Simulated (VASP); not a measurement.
# What PBE and r²SCAN cost for W7C8

The system is a supercell of composition W7C8. A run at the r²SCAN level (15 atoms, 4×4×3 k mesh) needed 22 min in VASP, with 1 MPI rank on an AMD EPYC (Zen 5).

Cell: 15 atoms, edges of 5.844, 5.844 and 5.693 Å, angles of 90°, 90° and 120°, 11.23 Å³ per atom. Single points with forces and stress, run with VASP 6.6.1. Settings: a 4×4×3 k mesh; no spin polarisation.

| Method | Basis | Gap (eV) | Pressure (GPa) | Largest force (eV/Å) | Wall time | Hardware | Notes |
| --- | --- | --- | --- | --- | --- | --- | --- |
| LDA | PAW (C, W_sv), 520 eV | none | −12.9 | 0.263 | 6.7 min | 1 MPI rank, AMD EPYC (Zen 5) | also fields on a grid |
| PBE | PAW (C, W_sv), 520 eV | none | −0.7 | 0.054 | 7.4 min | 1 MPI rank, Intel Xeon |  |
| r²SCAN | PAW (C, W_sv), 580 eV | none | −4.0 | 0.148 | 22 min | 1 MPI rank, AMD EPYC (Zen 5) |  |

No ratio to PBE is drawn for r²SCAN, since the runs differ in hardware and settings. The time of r²SCAN includes a first step with PBE, which took 6.7 min.

Each step of the r²SCAN run was launched with `mpirun -np 1 vasp_std > vasp.out`.

Times are wall-clock times, each measured once on a host shared with other jobs, which makes it rough. Results belong to these settings; their convergence is not shown here.
